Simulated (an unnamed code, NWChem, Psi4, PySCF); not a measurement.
# Timings for GeH2S: PBE, CCSD(T) and more

GeH2S (SMILES [SH][GeH]) has 4 atoms, and is taken here as neutral and with spin multiplicity 1. A run at the CCSD(T)/def2-TZVPP level (118 basis functions) needed 7.5 s in the unnamed code, on 2 threads of an Arm Neoverse V1.

Neighbour distances: Ge–S 2.23 Å, Ge–H 1.59 Å, S–H 1.34 Å. The geometry need not be a minimum. Single points, run with the unnamed code.

| Method | Basis | Energy (hartree) | Correlation energy (hartree) | HOMO–LUMO gap (eV) | Wall time | Hardware | Notes |
| --- | --- | --- | --- | --- | --- | --- | --- |
| LDA | def2-TZVPP (118 functions) | −2471.86404 | – | – | 0.60 s | 2 threads, Arm Neoverse V1 |  |
| PBE-D4 | def2-TZVPP (118 functions) | −2475.92698 | – | – | 0.90 s | 2 threads, Arm Neoverse V1 |  |
| B97M-V | def2-TZVPP (118 functions) | −2475.91825 | – | – | 4.0 s | 2 threads, Arm Neoverse V1 |  |
| r²SCAN-D4 | def2-TZVPP (118 functions) | −2476.37070 | – | – | 2.4 s | 2 threads, Arm Neoverse V1 |  |
| HF | STO-3G (29 functions) | −2446.05098 | – | – | 0.22 s | 1 thread, Arm Neoverse V1 |  |
| B3LYP-D4 | def2-TZVPP (118 functions) | −2476.48408 | – | – | 1.2 s | 2 threads, Arm Neoverse V1 |  |
| PBE0-D4 | def2-TZVPP (118 functions) | −2476.00895 | – | 4.53 | 1.3 s | 2 threads, Arm Neoverse V1 |  |
| ωB97M-V | def2-TZVPP (118 functions) | −2476.26788 | – | – | 4.2 s | 2 threads, Arm Neoverse V1 |  |
| PBE-QIDH | def2-TZVPP (118 functions) | −2475.58650 | – | – | 2.3 s | 2 threads, Arm Neoverse V1 | 14 frozen orbitals |
| MP2 | def2-QZVPP (219 functions) | −2474.82187 | −0.69216 | – | 5.5 s | 2 threads, Arm Neoverse V1 | 14 frozen orbitals |
| RPA@PBE | def2-TZVPP (118 functions) | −2474.72084 | −0.68592 | – | 1.8 s | 2 threads, Arm Neoverse V1 | 14 frozen orbitals |
| CCSD(T) | def2-TZVPP (118 functions) | −2474.53296 | −0.45662 | – | 7.5 s | 2 threads, Arm Neoverse V1 | 14 frozen orbitals |
| CCSDT | STO-3G (29 functions) | −2446.13576 | −0.08478 | – | 0.62 s | 1 thread, Arm Neoverse V1 | 14 frozen orbitals |
| CCSDT(Q) | STO-3G (29 functions) | −2446.13585 | −0.08487 | – | 0.68 s | 1 thread, Arm Neoverse V1 | 14 frozen orbitals |
| CCSDTQ | STO-3G (29 functions) | −2446.13579 | −0.08481 | – | 18 s | 1 thread, Arm Neoverse V1 | 14 frozen orbitals |
| full CI | STO-3G (29 functions) | −2446.13578 | – | – | 6.6 s | 1 thread, Arm Neoverse V1 | 14 frozen orbitals |

On like hardware and at like settings, PBE-QIDH/def2-TZVPP took about 0.56 times as long as B97M-V/def2-TZVPP, RPA@PBE/def2-TZVPP about 0.44 times and CCSD(T)/def2-TZVPP about 1.9 times. A ratio under one can come from fewer iterations or a quieter host. No ratio to B97M-V/def2-TZVPP is drawn for some of the others, since the runs differ in hardware or settings.

The geometry is the same as above. Single points, run with Psi4 1.11.

| Method | Basis | Energy (hartree) | Correlation energy (hartree) | HOMO–LUMO gap (eV) | Dipole (D) | Hardware | Notes |
| --- | --- | --- | --- | --- | --- | --- | --- |
| BLYP | def2-TZVP (97 functions) | −2476.46982 | – | 2.71 | 0.73 | 1 thread, Intel Xeon Platinum 8488C (Sapphire Rapids) |  |
| PKZB | cc-pVTZ (105 functions) | −2507.52839 | – | 2.92 | 0.83 | 1 thread, Intel Xeon Platinum 8259CL (Cascade Lake) | ZORA |
| HF | def2-SVP (60 functions) | −2473.67188 | – | 9.95 | 1.37 | 1 thread, Intel Xeon Platinum 8259CL (Cascade Lake) | also forces |
| HSE06-D3(BJ) | aug-pcseg-2 (155 functions) | −2476.06540 | – | 3.71 | 0.93 | 1 thread, Intel Xeon Platinum 8581C (Emerald Rapids) | density fitting; also forces |
| DSD-PBEP86 | cc-pVTZ (105 functions) | −2475.30330 | – | – | – | 1 thread, Intel Xeon Platinum 8259CL (Cascade Lake) | 14 frozen orbitals; density fitting for correlation |
| MP2 | cc-pVTZ (105 functions) | −2474.47234 | −0.35090 | – | – | 1 thread, AMD EPYC 7R43 (Zen 3) | 14 frozen orbitals |
| CISD | def2-SVP (60 functions) | −2492.10051 | −0.32890 | – | – | 1 thread, Intel Xeon Platinum 8488C (Sapphire Rapids) | 14 frozen orbitals; sfX2C |

No ratio to BLYP/def2-TZVP is drawn for the higher levels, since the runs differ in hardware or settings. A busy host probably lengthened the run of CISD/def2-SVP.

The geometry is the same as above. Single points, computed with PySCF 2.14.0. Settings: STO-3G (29 functions). Each one ran with 1 thread of an Arm Neoverse V1.

| Method | Energy (hartree) | Correlation energy (hartree) | HOMO–LUMO gap (eV) | Dipole (D) | Notes |
| --- | --- | --- | --- | --- | --- |
| PBE | −2447.40410 | – | 0.09 | 1.56 |  |
| r²SCAN | −2448.02938 | – | 0.81 | 1.47 |  |
| B3LYP | −2447.96429 | – | 3.53 | 1.22 |  |
| B2PLYP | −2447.48465 | – | – | – | 14 frozen orbitals |
| MP2 | −2446.10878 | −0.05780 | – | – | 14 frozen orbitals |
| CISD | −2446.12897 | −0.07799 | – | – | 14 frozen orbitals |
| CCSD(T) | −2446.13510 | −0.08412 | – | – | 14 frozen orbitals |
| CCSDT | −2446.13576 | −0.08478 | – | – | 14 frozen orbitals |

CCSDT lies 0.66 millihartree below CCSD(T).

The geometry is the same as above. Single points, run with NWChem 7.3.0.

| Method | Basis | Energy (hartree) | Correlation energy (hartree) | Dipole (D) | Hardware | Notes |
| --- | --- | --- | --- | --- | --- | --- |
| PBE-D2 | def2-SVP (60 functions) | −2475.52145 | – | – | 1 thread, Intel Xeon Platinum 8175M (Skylake) |  |
| r²SCAN-D3(BJ) | pcseg-1 (55 functions) | −2476.09905 | – | 1.20 | 1 thread, Intel Xeon 6975P-C (Granite Rapids) |  |
| B3LYP-D2 | def2-SVPD (81 functions) | −2476.08451 | – | 0.90 | 1 thread, AMD EPYC 9R45 (Zen 5) |  |
| MP2 | def2-SVP (60 functions) | −2474.01587 | −0.34399 | – | 1 thread, AMD EPYC 7B13 (Zen 3) | 14 frozen orbitals |

No ratio to PBE-D2/def2-SVP is drawn for r²SCAN-D3(BJ)/pcseg-1, B3LYP-D2/def2-SVPD or MP2/def2-SVP, since the runs differ in hardware and settings.

The CCSD(T)/def2-TZVPP run was launched with `dft run in.yaml --threads 2 --pin off --events-out ev --progress --plain --max-ram 4352MiB`.

Times are wall-clock times, each measured once on a host shared with other jobs, which makes it rough. The unnamed code was a development build of December 2026, and later builds may differ in speed. Unless noted, its times include a search for a lower state from other starts. Results belong to these settings; their convergence is not shown here.
